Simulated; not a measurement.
# TiN4H8 at 3 levels of theory: results, times and hardware

TiN4H8 has 13 atoms, and is taken here as neutral and with spin multiplicity 3, which need not be its ground state. A run at the PBE0-D4/def2-TZVP level (217 basis functions) finished in 26 s, on 4 threads of an Arm Neoverse V1.

Neighbour distances: Ti–N 1.88 Å, N–H 1.02 Å. Single points, run with an electronic-structure code. Settings: def2-TZVP (217 functions); unrestricted; no search from other starts. Each one ran with 4 threads of an Arm Neoverse V1.

| Method | Energy (hartree) | Wall time | Notes |
| --- | --- | --- | --- |
| PBE-D4 | −1072.90334 | 6.0 s | started from an earlier run |
| r²SCAN-D4 | −1073.22585 | 16 s | started from an earlier run |
| PBE0-D4 | −1072.90951 | 26 s |  |

No ratio to PBE-D4 is drawn for r²SCAN-D4 or PBE0-D4, because of different settings or a start from an earlier run.

The PBE0-D4 run was launched with `dft run in.yaml --threads 4 --pin off --events-out ev --progress --plain --max-ram 4787MiB`.

Times are wall-clock times, each measured once on a host shared with other jobs, which makes it rough. The times of the program are those of a development build of December 2026. The results hold for the settings shown, and need not be converged.
